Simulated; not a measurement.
NH4F: results and run times by method

NH4F (SMILES F.N) has 6 atoms, and is taken here as neutral and with spin multiplicity 1. A run at the CCSD(T)/def2-TZVPPD level (145 basis functions) needed 7.5 s, on 2 threads of an Intel Xeon Platinum 8488C (Sapphire Rapids). Every run below took under ten seconds.

Neighbour distances: F–H 0.96 Å, N–H 1.01 Å. No bond of normal length joins NH3 and HF, which come within 1.65 Å. Single points, run with an electronic-structure code. Hardware for each run: 2 threads of an Intel Xeon Platinum 8488C (Sapphire Rapids).

Method     Basis                        Energy (hartree)  Correlation energy (hartree)  HOMO–LUMO gap (eV)  Wall time  Notes
BLYP-D4    def2-TZVPPD (145 functions)  −157.07102        –                             –                   0.80 s
PBE-D4     def2-TZVPPD (145 functions)  −156.93313        –                             –                   0.70 s
B97M-V     def2-TZVPPD (145 functions)  −157.04587        –                             –                   2.1 s
r²SCAN-D4  def2-TZVPPD (145 functions)  −157.02114        –                             –                   1.0 s
HF         STO-3G (14 functions)        −154.03869        –                             –                   0.10 s
B3LYP-D4   def2-TZVPPD (145 functions)  −157.10798        –                             –                   1.0 s
PBE0-D4    def2-TZVPPD (145 functions)  −156.93634        –                             8.93                0.75 s
ωB97M-V    def2-TZVPPD (145 functions)  −157.03709        –                             –                   2.2 s
B2PLYP     def2-TZVPPD (145 functions)  −156.99961        –                             –                   1.5 s      2 frozen orbitals
MP2        def2-QZVPPD (261 functions)  −156.86414        −0.55488                      –                   4.0 s      2 frozen orbitals
CCSD(T)    def2-TZVPPD (145 functions)  −156.84664        −0.54384                      –                   7.5 s      2 frozen orbitals

On like hardware and at like settings, ωB97M-V/def2-TZVPPD took about as long as B97M-V/def2-TZVPPD, B2PLYP/def2-TZVPPD about 0.69 times as long and CCSD(T)/def2-TZVPPD about 3.6 times as long. A ratio under one can come from fewer iterations or a quieter host. No ratio to B97M-V/def2-TZVPPD is drawn for PBE0-D4/def2-TZVPPD or MP2/def2-QZVPPD, because of different settings or a very short run.

The CCSD(T)/def2-TZVPPD run was launched with:
    dft run in.yaml --threads 2 --pin off --events-out ev --progress --plain --max-ram 5222MiB

Times are wall-clock times, each measured once on a shared host, where other jobs can slow it. The times of the program are those of a development build of December 2026. Unless noted, its times include a search for a lower state from other starts. Results belong to these settings; their convergence is not shown here.
